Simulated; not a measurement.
# C4H8SSi at 3 levels of theory: results, times and hardware

C4H8SSi (SMILES C1=CSCC[SiH2]1) has 14 atoms, and is taken here as neutral and with spin multiplicity 1. A run at the CCSD(T)/def2-SVP level (132 basis functions) finished in 15 s, on 4 threads of an Arm Neoverse V1. Every run below took under a minute.

Neighbour distances include: C–S 1.76 to 1.83 Å, Si–C 1.86 to 1.89 Å, C–C 1.35 to 1.53 Å, Si–H 1.49 to 1.50 Å. Single points, run with an electronic-structure code. Hardware for each run: 4 threads of an Arm Neoverse V1.
- MP2 (def2-TZVPP, 320 functions; 14 frozen orbitals): 8.1 s; energy −843.61613 hartree, correlation energy −0.95853 hartree
- CCSD(T) (def2-SVP, 132 functions; 14 frozen orbitals): 15 s; energy −843.11529 hartree, correlation energy −0.87161 hartree

No cost ratio is given, since the runs differ in settings.

Another geometry was used too. Neighbour distances include: C–S 1.74 to 1.82 Å, Si–C 1.87 to 1.91 Å, C–C 1.33 to 1.52 Å, Si–H 1.47 Å. Single point, run with an electronic-structure code. Settings: def2-SVP (132 functions); no search from other starts. r²SCAN-D4 took 2.0 s on 4 threads of an Arm Neoverse V1. Result: energy −844.43147 hartree.

The CCSD(T)/def2-SVP run was launched with `dft run input.yaml --threads 4 --pin off --max-ram 7830MiB --events-out events.jsonl --progress --plain --runs-dir runs`.

Each time is the wall time of a single run on a shared host, where other jobs can slow it. The program was a development build of December 2026, and later builds may differ in speed. Unless noted, its times include a search for a lower state from other starts. The results hold for the settings shown, and need not be converged.
